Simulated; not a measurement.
# What r²SCAN and CCSD(T) cost for C2H4FSi

C2H4FSi (SMILES F[Si-]1CC1) has 8 atoms, and is taken here with a charge of −1 and with spin multiplicity 1. A run at the CCSD(T)/def2-SVPD level (119 basis functions) took 30 s, on 2 threads of an AMD EPYC (Zen 3). Every run below took under a minute.

Neighbour distances: Si–F 1.78 Å, Si–C 1.98 Å, C–C 1.54 Å, C–H 1.10 Å. Single points, run with an electronic-structure code. Each one ran with 2 threads of an AMD EPYC (Zen 3).

| Method | Basis | Energy (hartree) | Correlation energy (hartree) | Wall time | Notes |
| --- | --- | --- | --- | --- | --- |
| MP2 | def2-TZVPPD (230 functions) | −467.25209 | −0.73142 | 17 s | 8 frozen orbitals |
| CCSD(T) | def2-SVPD (119 functions) | −466.87817 | −0.65987 | 30 s | 8 frozen orbitals |

No cost ratio is given, since the runs differ in settings.

Another geometry was used too. Neighbour distances: Si–F 1.75 Å, Si–C 1.91 Å, C–C 1.53 Å, C–H 1.09 to 1.10 Å. Single point, run with an electronic-structure code. Settings: def2-SVPD (119 functions); no search from other starts. r²SCAN-D4 took 5.7 s on 2 threads of an AMD EPYC (Zen 3). Result: energy −467.65916 hartree.

The CCSD(T)/def2-SVPD run was launched with `dft run input.yaml --threads 2 --pin off --max-ram 4350MiB --events-out events.jsonl --progress --plain --runs-dir runs`.

Times are wall-clock times, each measured once on a shared host, where other jobs can slow it. The program was a development build of December 2026, and later builds may differ in speed. Unless noted, its times include a search for a lower state from other starts. The results hold for the settings shown, and need not be converged.
